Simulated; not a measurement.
MgAl15O23 at 4 levels of theory: results, times and hardware

The system is a supercell of composition MgAl15O23 with a charge of −1 per cell. A run at the HSE06 level (39 atoms, 1×1×1 shifted k mesh) took 11 s, on one NVIDIA H100 GPU and 2 threads of an AMD EPYC 7R13 (Zen 3), building on an earlier run. Every run below took under a minute.

Cell: 39 atoms, edges of 5.181, 10.361 and 10.361 Å, angles of 55.3°, 8.98 Å³ per atom. Single points with forces, computed with an electronic-structure code. Settings: a 1×1×1 shifted k mesh; no spin polarisation. Each run used one NVIDIA H100 GPU and 2 threads of an AMD EPYC 7R13 (Zen 3).

Method  Basis                         Gap (eV)  Largest force (eV/Å)  Wall time  Notes
LDA     PAW (an earlier set), 420 eV  4.11      0.280                 2.9 s
PBE     PAW (an earlier set), 550 eV  4.23      0.016                 7.6 s
r²SCAN  PAW (an earlier set), 500 eV  4.77      0.197                 2.8 s
HSE06   PAW (an earlier set), 420 eV  5.47      0.239                 11 s       started from an earlier run; also populations and analysis of states

No ratio to PBE is drawn for r²SCAN or HSE06, since the runs differ in settings. The gap is 1.36 eV wider with HSE06 than with LDA.

Times are wall-clock times, each measured once on a host shared with other jobs, which makes it rough. Other jobs may have used the GPU too. The times of the program are those of a development build of December 2026. Gaps lie between the cell's highest filled and lowest empty level on the k mesh. The 1×1×1 mesh is coarse, and a denser one would cost more. The results hold for the settings shown, and need not be converged.
